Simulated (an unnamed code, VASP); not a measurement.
What r²SCAN cost for ZrMn3S4

The system is a crystal of composition ZrMn3S4. A relaxation of cell and atoms at the r²SCAN level (8 atoms, 8×8×8 k mesh) needed 5.0 min in the unnamed code, on 1 thread of an Arm Neoverse V2.

Starting cell: 8 atoms, space group Pm-3m, edges of 5.221 Å, angles of 90°, 17.79 Å³ per atom. Relaxation of cell and atoms, computed with the unnamed code. Further output: populations. Settings: plane waves to 500 eV with PAW; an 8×8×8 k mesh; spin-polarised. r²SCAN took 5.0 min on 1 thread of an Arm Neoverse V2. Result: relaxed volume 17.63 Å³/atom, no gap, net moment 13.03 μB.

Another cell: 8 atoms, space group Pm-3m, edges of 5.056 Å, angles of 90°, 16.16 Å³ per atom. Single point with populations, computed with VASP 6.6.1. Settings: plane waves to 500 eV with PAW (Mn_pv, S, Zr_sv); an 8×8×8 k mesh; spin-polarised; PBEsol. Result: no gap, pressure 0.2 GPa, net moment 12.13 μB.

The r²SCAN run was launched with:
    dft run input.yaml --threads 1 --pin off --max-ram 2560MiB --backend cpu --events-out ev --progress --plain --runs-dir out

Times are wall-clock times, each measured once on a host shared with other jobs, which makes it rough. The times of the unnamed code are those of a development build of December 2026. With spin, its times can include a search for a lower state. Some runs may not have reached the lowest state. The results hold for the settings shown, and need not be converged.
